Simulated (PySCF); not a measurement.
Timings for C4H11AlOSi: PBE, PBE0 and more

C4H11AlOSi has 18 atoms, and is taken here as neutral and with spin multiplicity 1. An NMR calculation at the PBE0/pcSseg-1 level (188 basis functions) took 28 s in PySCF, on 1 thread of an Arm Neoverse V2. Every run below took under a minute.

Neighbour distances include: Si–O 1.64 Å, Al–O 1.87 Å, Al–C 1.99 to 2.01 Å, C–O 1.53 Å. NMR calculations, run with PySCF 2.14.0 (with in-house routines). Settings: density fitting. Hardware for each run: 1 thread of an Arm Neoverse V2.

Method  Basis                     Mean C shielding (ppm)  Mean H shielding (ppm)  HOMO–LUMO gap (eV)  Wall time  Notes
BLYP    pcSseg-1 (188 functions)  129.6                   28.86                   4.41                36 s
PBE     def2-SVP (161 functions)  148.8                   28.77                   4.48                37 s       also field gradients and a triplet excitation
PBE0    pcSseg-1 (188 functions)  142.0                   28.83                   6.45                28 s       also field gradients

No ratio to PBE/def2-SVP is drawn for PBE0/pcSseg-1, since the runs differ in settings.

Each time is the wall time of a single run on a shared host, where other jobs can slow it. Results belong to these settings; their convergence is not shown here.
